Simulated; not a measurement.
# How long does r²SCANh take for CH4OSZn?

CH4OSZn has 8 atoms, and is taken here with a charge of +1 and with spin multiplicity 2. A run at the r²SCANh/ANO-RCC-VTZP level (209 basis functions) took 17 s, on 4 threads of an Intel Xeon Platinum 8581C (Emerald Rapids). Every run below took under a minute.

Neighbour distances include: Zn–S 2.78 Å, Zn–O 1.83 Å, C–S 1.86 Å, C–O 1.36 Å. Single point, computed with an electronic-structure code. Settings: ANO-RCC-VTZP (209 functions); unrestricted. r²SCANh took 17 s on 4 threads of an Intel Xeon Platinum 8581C (Emerald Rapids). Result: energy −2310.58751 hartree.

Another geometry was used too. Neighbour distances include: Zn–S 2.70 Å, Zn–O 1.91 Å, C–S 1.81 Å, C–O 1.31 Å. The geometry need not be a minimum. Single point with forces, run with an electronic-structure code. Settings: def2-mTZVPP (123 functions); unrestricted. CAM-B3LYP took 4.8 s on 4 threads of an Intel Xeon Platinum 8581C (Emerald Rapids). Result: energy −2293.08511 hartree.

The r²SCANh/ANO-RCC-VTZP run was launched with `dft run in.yaml --threads 4 --pin off --events-out ev --progress --plain --max-ram 10444MiB`.

Each time is the wall time of a single run on a shared host, where other jobs can slow it. The program was a development build of December 2026, and later builds may differ in speed. Unless noted, its times include a search for a lower state from other starts. Results belong to these settings; their convergence is not shown here.
